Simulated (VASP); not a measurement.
# The cost of calculations on Cd2Ga

The system is a crystal of composition Cd2Ga. A run at the r²SCAN level (3 atoms, 6×6×6 k mesh) needed 2.8 min in VASP, with 1 MPI rank on an Intel Xeon Platinum 8559C (Emerald Rapids).

Starting cell: 6 atoms, space group Pnnm, edges of 5.042, 6.154 and 3.842 Å, angles of 90°, 19.87 Å³ per atom. Relaxation of cell and atoms, run with VASP 6.6.1. Settings: plane waves to 500 eV with PAW (Cd, Ga_d); a 4×4×4 k mesh; no spin polarisation. PBE took 58 min with 1 MPI rank on an Intel Xeon. Result: relaxed volume 21.90 Å³/atom, no gap.

Another cell: 3 atoms, space group I4/mmm, edges of 4.963 Å, angles of 133.1°, 133.1° and 68.5°, 21.33 Å³ per atom. Single point with forces and stress, run with VASP 6.6.1. Settings: plane waves to 520 eV with PAW (Cd, Ga_d); a 6×6×6 k mesh; no spin polarisation. r²SCAN took 2.8 min with 1 MPI rank on an Intel Xeon Platinum 8559C (Emerald Rapids). Result: no gap, pressure 0.3 GPa, largest force 0.009 eV/Å.

The time of r²SCAN includes a first step with PBE, which took 30 s.

Each step of the r²SCAN run was launched with `mpirun -np 1 vasp_std > vasp.out`.

Each time is the wall time of a single run on a shared host, where other jobs can slow it. The results hold for the settings shown, and need not be converged.
